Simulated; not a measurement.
# NaSi71N96H: results and run times by method

The system is a supercell of composition NaSi71N96H with a charge of −1 per cell. A run at the r²SCAN level (169 atoms, 1×1×1 k mesh) finished in 15 s, on one NVIDIA H100 GPU and 4 threads of an AMD EPYC 7R13 (Zen 3).

Cell: 169 atoms, edges of 13.273, 13.273 and 11.705 Å, angles of 90°, 90° and 120°, 10.57 Å³ per atom. Single points with forces, run with an electronic-structure code. Settings: a 1×1×1 k mesh; spin-polarised; total moment held. Hardware for each run: one NVIDIA H100 GPU and 4 threads of an AMD EPYC 7R13 (Zen 3).

| Method | Basis | Gap (eV) | Largest force (eV/Å) | Net moment (μB) | Wall time | Notes |
| --- | --- | --- | --- | --- | --- | --- |
| PBE | PAW (an earlier set), 420 eV | 0.13 | 0.035 | 1.00 | 5.3 s | started from an earlier run |
| r²SCAN | PAW (an earlier set), 500 eV | 0.18 | 0.358 | 1.00 | 15 s |  |

No ratio is drawn from the two times, since the runs differ in settings.

Times are wall-clock times, each measured once on a host shared with other jobs, which makes it rough. Other jobs may have used the GPU too. The program was a development build of December 2026, and later builds may differ in speed. With spin, its times can include a search for a lower state. Gaps lie between the cell's highest filled and lowest empty level on the k mesh. Results belong to these settings; their convergence is not shown here.
